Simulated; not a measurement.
# What HF and r²SCAN cost for C5H3Cl

C5H3Cl (SMILES C#CC1C=C1Cl) has 9 atoms, and is taken here as neutral and with spin multiplicity 1. A run at the r²SCAN-D4/def2-SVP level (103 basis functions) needed 1.6 s, on 2 threads of an Intel Xeon at 2.7 GHz. Every run below took under ten seconds.

Neighbour distances: C–Cl 1.67 Å, C–C 1.20 to 1.53 Å, C–H 1.05 to 1.09 Å. Single points, run with an electronic-structure code. Each run used 2 threads of an Intel Xeon at 2.7 GHz.
- r²SCAN-D4 (def2-SVP, 103 functions; no search from other starts): 1.6 s; energy −651.92914 hartree
- HF (STO-3G, 37 functions): 0.26 s; energy −643.12204 hartree

No ratio is drawn from the two times, since the runs differ in settings.

The r²SCAN-D4/def2-SVP run was launched with `dft run input.yaml --threads 2 --pin off --max-ram 4350MiB --events-out events.jsonl --progress --plain --runs-dir runs`.

Times are wall-clock times, each measured once on a host shared with other jobs, which makes it rough. The program was a development build of December 2026, and later builds may differ in speed. Unless noted, its times include a search for a lower state from other starts. The results hold for the settings shown, and need not be converged.
